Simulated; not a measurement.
# The cost of calculations on CHAlO2

CHAlO2 (SMILES [O]1[C]2=[O+][AlH-]12) has 5 atoms, and is taken here as neutral and with spin multiplicity 3, which need not be its ground state. A run at the r²SCAN-D4/def2-SVP level (65 basis functions) needed 1.4 s, on 1 thread of an AMD EPYC 9R45 (Zen 5).

Neighbour distances: Al–O 1.93 Å, Al–C 2.19 Å, C–O 1.25 Å, Al–H 1.57 Å. Single points, run with an electronic-structure code. Settings: unrestricted. Each run used 1 thread of an AMD EPYC 9R45 (Zen 5).
- r²SCAN-D4 (def2-SVP, 65 functions; no search from other starts): 1.4 s; energy −431.19364 hartree
- HF (STO-3G, 25 functions): 0.14 s; energy −424.62270 hartree

No ratio is drawn from the two times, since the runs differ in settings.

The r²SCAN-D4/def2-SVP run was launched with `dft run input.yaml --threads 1 --pin off --max-ram 2610MiB --events-out events.jsonl --progress --plain --runs-dir runs`.

Times are wall-clock times, each measured once on a shared host, where other jobs can slow it. The times of the program are those of a development build of December 2026. Unless noted, its times include a search for a lower state from other starts. Results belong to these settings; their convergence is not shown here.
